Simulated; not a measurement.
# How long does CCSD(T) take for CH5BOSi?

CH5BOSi has 9 atoms, and is taken here as neutral and with spin multiplicity 1. A run at the CCSD(T)/def2-TZVPP level (205 basis functions) took 74 s, on 2 threads of an Arm Neoverse V2. Every run below took under five minutes.

Neighbour distances include: Si–C 1.86 Å, B–Si 1.98 Å, C–O 1.35 Å, B–C 1.49 Å. Single points, computed with an electronic-structure code. Settings: def2-TZVPP (205 functions). Hardware for each run: 2 threads of an Arm Neoverse V2.

| Method | Energy (hartree) | Correlation energy (hartree) | HOMO–LUMO gap (eV) | Wall time | Notes |
| --- | --- | --- | --- | --- | --- |
| PBE-D4 | −430.32923 | – | – | 2.5 s |  |
| r²SCAN-D4 | −430.54260 | – | – | 5.5 s |  |
| B3LYP-D4 | −430.68253 | – | – | 2.9 s |  |
| PBE0-D4 | −430.36557 | – | 6.46 | 3.2 s |  |
| ωB97M-V | −430.56411 | – | – | 11 s |  |
| CCSD(T) | −429.90817 | −0.69618 | – | 74 s | 8 frozen orbitals |

On like hardware and at like settings, r²SCAN-D4 took about 2.2 times as long as PBE-D4, ωB97M-V about 4.2 times and CCSD(T) about 29 times.

The CCSD(T) run was launched with `dft run in.yaml --threads 2 --pin off --events-out ev --progress --plain --max-ram 4352MiB`.

Each time is the wall time of a single run on a shared host, where other jobs can slow it. The program was a development build of December 2026, and later builds may differ in speed. Unless noted, its times include a search for a lower state from other starts. Results belong to these settings; their convergence is not shown here.
